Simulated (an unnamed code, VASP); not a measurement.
# How long does r²SCAN take for BaTe?

The system is a crystal of composition BaTe. A relaxation of cell and atoms at the r²SCAN+rVV10 level (4 atoms, 6×6×6 k mesh) needed 3.1 min in the unnamed code, on 2 threads of an AMD EPYC 7R13 (Zen 3).

Starting cell: 4 atoms, space group Cmcm, edges of 8.703, 8.703 and 5.381 Å, angles of 128.2°, 128.2° and 29.6°, 38.70 Å³ per atom. Relaxation of cell and atoms, run with the unnamed code. Further output: fields on a grid. Settings: plane waves to 500 eV with PAW; a 6×6×6 k mesh; no spin polarisation. r²SCAN+rVV10 took 3.1 min on 2 threads of an AMD EPYC 7R13 (Zen 3). Result: relaxed volume 40.09 Å³/atom, gap 1.62 eV.

Starting cell: 4 atoms, space group Cmcm, edges of 6.961, 6.961 and 4.854 Å, angles of 90°, 90° and 136.8°, 40.26 Å³ per atom. Relaxation of cell and atoms, run with VASP 6.6.1. Settings: plane waves to 600 eV with PAW (Ba_sv, Te); a 4×4×4 k mesh; no spin polarisation. PBE result: relaxed volume 41.96 Å³/atom, gap 1.31 eV.

The r²SCAN+rVV10 run was launched with `dft run input.yaml --threads 2 --pin off --max-ram 20275MiB --backend cpu --events-out ev --progress --plain --runs-dir out`.

Times are wall-clock times, each measured once on a shared host, where other jobs can slow it. The unnamed code was a development build of December 2026, and later builds may differ in speed. Gaps are read on the k mesh, which can miss the band edges. The results hold for the settings shown, and need not be converged.
